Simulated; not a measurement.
# What PBE and CCSD(T) cost for C3H6SiTe

C3H6SiTe (SMILES C#C[SiH2][Te]C) has 11 atoms, and is taken here as neutral and with spin multiplicity 1. A run at the CCSD(T)/def2-TZVPP level (269 basis functions) finished in 6.1 min, on 4 threads of an Arm Neoverse V1. Every run below took under ten minutes.

Neighbour distances include: Si–Te 2.48 Å, C–Te 2.15 Å, Si–C 1.82 Å, C–C 1.21 Å. Single points, run with an electronic-structure code. Settings: core potential. Each one ran with 4 threads of an Arm Neoverse V1.

| Method | Basis | Energy (hartree) | Correlation energy (hartree) | HOMO–LUMO gap (eV) | Dipole (D) | Wall time | Notes |
| --- | --- | --- | --- | --- | --- | --- | --- |
| PBE-D4 | def2-TZVPP (269 functions) | −675.14458 | – | 3.39 | 1.42 | 3.2 s | also forces |
| r²SCAN-D4 | def2-TZVPP (269 functions) | −675.46241 | – | 3.81 | 1.55 | 6.5 s | also forces |
| B3LYP-D4 | def2-TZVPP (269 functions) | −675.59046 | – | 4.82 | 1.42 | 7.0 s | also forces |
| PBE0-D4 | def2-TZVPP (269 functions) | −675.20349 | – | 5.22 | – | 4.2 s |  |
| ωB97X-V | def2-TZVPP (269 functions) | −675.35804 | – | 9.40 | – | 11 s |  |
| B2PLYP | def2-TZVPP (269 functions) | −675.05276 | – | – | – | 8.0 s | 12 frozen orbitals |
| MP2 | def2-QZVPP (503 functions) | −674.33282 | −1.26706 | – | – | 31 s | 12 frozen orbitals |
| CCSD(T) | def2-TZVPP (269 functions) | −674.17013 | −1.12018 | – | – | 6.1 min | 12 frozen orbitals |

With matching settings and hardware, r²SCAN-D4/def2-TZVPP took about 2.0 times as long as PBE-D4/def2-TZVPP, and B3LYP-D4/def2-TZVPP about 2.2 times. No ratio to PBE-D4/def2-TZVPP is drawn for the other higher levels, since the runs differ in settings.

The CCSD(T)/def2-TZVPP run was launched with `dft run in.yaml --threads 4 --pin off --events-out ev --progress --plain --max-ram 10444MiB`.

Each time is the wall time of a single run on a shared host, where other jobs can slow it. The program was a development build of December 2026, and later builds may differ in speed. Unless noted, its times include a search for a lower state from other starts. The results hold for the settings shown, and need not be converged.
